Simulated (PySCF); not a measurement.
Timings for C3H9B2ClO: KT2 and PBE0

C3H9B2ClO (SMILES BOBCCCCl) has 16 atoms, and is taken here as neutral and with spin multiplicity 1. A run at the PBE0/def2-SVP level (147 basis functions) finished in 7.0 s in PySCF, on 1 thread of an Arm Neoverse V1.

Neighbour distances include: C–Cl 1.79 Å, B–O 1.30 Å, C–C 1.52 to 1.53 Å, B–C 1.60 Å. Single point, run with PySCF 2.14.0 (with in-house routines). Settings: def2-SVP (147 functions); density fitting; continuum solvent, acetone. PBE0 took 7.0 s on 1 thread of an Arm Neoverse V1. Result: energy −704.15731 hartree, HOMO–LUMO gap 7.71 eV, dipole 2.19 D.

The geometry is the same as above. NMR calculation with field gradients, run with PySCF 2.14.0 (with in-house routines). Settings: pcSseg-1 (171 functions); density fitting; continuum solvent, acetone. KT2 took 17 s on 1 thread of an Arm Neoverse V1. Result: mean C shielding 148.8 ppm, mean H shielding 28.20 ppm, HOMO–LUMO gap 5.47 eV.

Times are wall-clock times, each measured once on a host shared with other jobs, which makes it rough. Results belong to these settings; their convergence is not shown here.
